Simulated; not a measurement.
# The cost of calculations on Ga7Sb7H20

Ga7Sb7H20 has 34 atoms, and is taken here as neutral and with spin multiplicity 1. A run at the RPA@PBE/def2-SVP level (506 basis functions) needed 25 s, on one NVIDIA H100 GPU and 2 threads of an AMD EPYC 7R13 (Zen 3), building on an earlier run. Every run below took under a minute.

Neighbour distances: Ga–Sb 2.65 to 2.75 Å, Sb–H 1.72 Å, Ga–H 1.57 to 1.58 Å. Single points, computed with an electronic-structure code. Settings: def2-SVP (506 functions); no search from other starts; core potential; started from an earlier run. Each one ran with one NVIDIA H100 GPU and 2 threads of an AMD EPYC 7R13 (Zen 3).

| Method | Energy (hartree) | Correlation energy (hartree) | HOMO–LUMO gap (eV) | Dipole (D) | Wall time | Notes |
| --- | --- | --- | --- | --- | --- | --- |
| PBE-D4 | −15164.20699 | – | 3.27 | – | 13 s | density fitting |
| B97M-V | −15163.66799 | – | 3.53 | – | 21 s | density fitting |
| r²SCAN-D4 | −15166.88570 | – | 3.59 | 9.71 | 19 s | density fitting; also forces |
| B3LYP-D4 | −15167.27875 | – | 4.48 | – | 22 s | density fitting |
| PBE0-D4 | −15164.60343 | – | 4.81 | 9.93 | 19 s | density fitting; also forces |
| PBE-QIDH | −15160.14346 | – | – | – | 22 s | 91 frozen orbitals; density fitting |
| MP2 | −15150.04039 | −2.44017 | – | – | 25 s | 91 frozen orbitals |
| RPA@PBE | −15151.14829 | −3.84101 | – | – | 25 s | 91 frozen orbitals |

No ratio to PBE-D4 is drawn for the higher levels, because of different settings or a start from an earlier run. A busy host probably lengthened several of these runs.

The RPA@PBE run was launched with `dft run in.yaml --threads 2 --pin off --events-out ev --progress --plain --max-ram 32768MiB --backend cuda --devices 0, --max-vram 18GiB`.

Each time is the wall time of a single run on a shared host, where other jobs can slow it. Other jobs may have used the GPU too. The program was a development build of December 2026, and later builds may differ in speed. Results belong to these settings; their convergence is not shown here.
